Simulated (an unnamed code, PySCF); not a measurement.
# The cost of calculations on C5H7BF2O

C5H7BF2O (SMILES CC1CC(=O)C1B(F)F) has 16 atoms, and is taken here as neutral and with spin multiplicity 1.

Neighbour distances include: C–O 1.19 Å, B–F 1.32 Å, C–C 1.50 to 1.56 Å, B–C 1.58 Å. Single points, computed with the unnamed code. Each one ran with 4 threads of an Arm Neoverse V1.

| Method | Basis | Energy (hartree) | Wall time | Notes |
| --- | --- | --- | --- | --- |
| r²SCAN-D4 | def2-SVP (161 functions) | −493.98871 | 2.6 s | no search from other starts |
| HF | STO-3G (52 functions) | −485.51188 | 0.26 s |  |

No ratio is drawn from the two times, since the runs differ in settings.

Neighbour distances include: C–O 1.19 Å, B–F 1.32 Å, C–C 1.50 to 1.56 Å, B–C 1.58 Å. NMR calculation with field gradients and fields on a grid, computed with PySCF 2.14.0 (with in-house routines). Settings: pcSseg-1 (188 functions); density fitting; PBE0. Result: mean C shielding 114.2 ppm, mean H shielding 29.36 ppm, HOMO–LUMO gap 6.52 eV.

The r²SCAN-D4/def2-SVP run was launched with `dft run input.yaml --threads 4 --pin off --max-ram 7830MiB --events-out events.jsonl --progress --plain --runs-dir runs`.

Times are wall-clock times, each measured once on a host shared with other jobs, which makes it rough. The unnamed code was a development build of December 2026, and later builds may differ in speed. Unless noted, its times include a search for a lower state from other starts. Results belong to these settings; their convergence is not shown here.
